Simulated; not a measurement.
# What r²SCAN and CCSD(T) cost for CH3FNO

CH3FNO (SMILES [NH3+]C(=O)F) has 7 atoms, and is taken here with a charge of +1 and with spin multiplicity 1. A run at the CCSD(T)/def2-TZVP level (142 basis functions) took 37 s, on 1 thread of an Arm Neoverse V1. Every run below took under a minute.

Neighbour distances: C–F 1.30 Å, C–O 1.16 Å, C–N 1.53 Å, N–H 1.03 to 1.04 Å. Single points, computed with an electronic-structure code. Hardware for each run: 1 thread of an Arm Neoverse V1.
- PBE0 (def2-TZVPD, 181 functions; also forces): 5.7 s; energy −269.27509 hartree, HOMO–LUMO gap 9.17 eV
- CCSD(T) (def2-TZVP, 142 functions; 4 frozen orbitals): 37 s; energy −269.08466 hartree, correlation energy −0.87510 hartree

No ratio is drawn from the two times, since the runs differ in settings.

Another geometry was used too. Neighbour distances: C–F 1.30 Å, C–O 1.15 Å, C–N 1.53 Å, N–H 1.04 Å. Single point, run with an electronic-structure code. Settings: def2-SVP (71 functions); no search from other starts. r²SCAN-D4 took 1.7 s on 1 thread of an Arm Neoverse V1. Result: energy −269.10513 hartree.

The CCSD(T)/def2-TZVP run was launched with `dft run input.yaml --threads 1 --pin off --max-ram 2610MiB --events-out events.jsonl --progress --plain --runs-dir runs`.

Each time is the wall time of a single run on a shared host, where other jobs can slow it. The program was a development build of December 2026, and later builds may differ in speed. Unless noted, its times include a search for a lower state from other starts. Results belong to these settings; their convergence is not shown here.
